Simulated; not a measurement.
# How long does B3LYP take for CHO3S?

CHO3S (SMILES O=[S]O.[C-]#[O+]) has 6 atoms, and is taken here as neutral and with spin multiplicity 2. A geometry optimisation at the B3LYP-D4/def2-TZVPP level (180 basis functions) needed 51 s, on 4 threads of an Intel Xeon 6975P-C (Granite Rapids).

Neighbour distances at the start: S–O 1.51 to 1.69 Å, C–O 1.14 Å, O–H 0.99 Å. No bond of normal length joins HSO2 and CO, which come within 2.11 Å. Geometry optimisations, run with an electronic-structure code. Settings: unrestricted.
- PBE-D4 (def2-SVP, 79 functions): 7.7 s on 2 threads of an Intel Xeon 6975P-C (Granite Rapids); energy −661.73151 hartree, dipole 1.32 D
- r²SCAN-D4 (def2-TZVPP, 180 functions): 54 s on 4 threads of an Intel Xeon 6975P-C (Granite Rapids); energy −662.49560 hartree, dipole 1.66 D
- HF (6-31G*, 81 functions): 12 s on 2 threads of an Intel Xeon 6975P-C (Granite Rapids); energy −660.49103 hartree, dipole 1.87 D
- B3LYP-D4 (def2-TZVPP, 180 functions): 51 s on 4 threads of an Intel Xeon 6975P-C (Granite Rapids); energy −662.67489 hartree, dipole 1.64 D
- PBE0-D4 (def2-TZVPP, 180 functions): 55 s on 4 threads of an Arm Neoverse V1; energy −662.22811 hartree, dipole 1.68 D

No ratio to PBE-D4/def2-SVP is drawn for r²SCAN-D4/def2-TZVPP, B3LYP-D4/def2-TZVPP or PBE0-D4/def2-TZVPP, since the runs differ in hardware and settings.

The B3LYP-D4/def2-TZVPP run was launched with `dft run input.yaml --threads 4 --pin off --max-ram 10240MiB --backend cpu --events-out ev --progress --plain --runs-dir out`.

Times are wall-clock times, each measured once on a host shared with other jobs, which makes it rough. The program was a development build of December 2026, and later builds may differ in speed. Unless noted, its times include a search for a lower state from other starts. Results belong to these settings; their convergence is not shown here.
